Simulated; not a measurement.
# What PBE and PBE0 cost for C2AgNO

C2AgNO has 5 atoms, and is taken here as neutral and with spin multiplicity 3, which need not be its ground state. A run at the PBE0-D4/def2-TZVP level (164 basis functions) took 10 s, on 2 threads of an AMD EPYC 9R45 (Zen 5).

Neighbour distances: Ag–C 2.02 to 2.04 Å, C–O 1.12 Å, C–N 1.16 Å. Single points, run with an electronic-structure code. Settings: def2-TZVP (164 functions); unrestricted; no search from other starts; core potential. Each run used 2 threads of an AMD EPYC 9R45 (Zen 5).

| Method | Energy (hartree) | Wall time | Notes |
| --- | --- | --- | --- |
| PBE-D4 | −352.89370 | 7.5 s | started from an earlier run |
| r²SCAN-D4 | −353.04463 | 14 s | started from an earlier run |
| PBE0-D4 | −352.84919 | 10 s |  |

No ratio to PBE-D4 is drawn for r²SCAN-D4 or PBE0-D4, because of different settings or a start from an earlier run.

The PBE0-D4 run was launched with `dft run in.yaml --threads 2 --pin off --events-out ev --progress --plain --max-ram 4352MiB`.

Times are wall-clock times, each measured once on a host shared with other jobs, which makes it rough. The times of the program are those of a development build of December 2026. Results belong to these settings; their convergence is not shown here.
